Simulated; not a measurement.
# The cost of calculations on B6N

B6N has 7 atoms, and is taken here with a charge of −1 and with spin multiplicity 3, which need not be its ground state. A run at the PBE0-D4/def2-TZVPD level (259 basis functions) needed 8.5 s, on 4 threads of an Arm Neoverse V1. Every run below took under a minute.

Neighbour distances: B–N 1.34 Å, B–B 1.52 to 1.90 Å. Single points, run with an electronic-structure code. Settings: def2-TZVPD (259 functions); unrestricted; no search from other starts. Each run used 4 threads of an Arm Neoverse V1.
- PBE-D4 (started from an earlier run): 5.5 s; energy −203.49509 hartree
- PBE0-D4: 8.5 s; energy −203.50500 hartree
- ωB97X-V (started from an earlier run): 40 s; energy −203.68874 hartree

No ratio to PBE-D4 is drawn for PBE0-D4 or ωB97X-V, because of different settings or a start from an earlier run. The highest filled level lies above zero in at least one run, where the extra charge is then held only by the finite basis.

The PBE0-D4 run was launched with `dft run in.yaml --threads 4 --pin off --events-out ev --progress --plain --max-ram 4787MiB`.

Each time is the wall time of a single run on a host shared with other jobs, which makes it rough. The program was a development build of December 2026, and later builds may differ in speed. The results hold for the settings shown, and need not be converged.
